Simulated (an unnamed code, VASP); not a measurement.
# BePtTe3 at 2 levels of theory: results, times and hardware

The system is a crystal of composition BePtTe3. A relaxation of cell and atoms at the r²SCAN+rVV10 level (5 atoms, 6×6×6 k mesh) finished in 1.9 min in the unnamed code, on 2 threads of an Intel Xeon Platinum 8259CL (Cascade Lake).

Starting cell: 5 atoms, space group I4mm, edges of 5.446 Å, angles of 117.4°, 117.4° and 94.5°, 23.65 Å³ per atom. Relaxation of cell and atoms, computed with the unnamed code. Settings: plane waves to 500 eV with PAW; a 6×6×6 k mesh; no spin polarisation. r²SCAN+rVV10 took 1.9 min on 2 threads of an Intel Xeon Platinum 8259CL (Cascade Lake). Result: relaxed volume 24.52 Å³/atom, no gap.

The cell is the same as at the start above. Single point with forces and stress, computed with VASP 6.6.1. Settings: plane waves to 600 eV with PAW (Be, Pt, Te); a 6×6×6 k mesh; no spin polarisation; PBEsol with 1 MPI rank on an AMD EPYC (Zen 5). Result: no gap, pressure 0.1 GPa, largest force 0.037 eV/Å.

The r²SCAN+rVV10 run was launched with `dft run input.yaml --threads 2 --pin off --max-ram 2211MiB --backend cpu --events-out ev --progress --plain --runs-dir out`.

Times are wall-clock times, each measured once on a shared host, where other jobs can slow it. The unnamed code was a development build of December 2026, and later builds may differ in speed. Results belong to these settings; their convergence is not shown here.
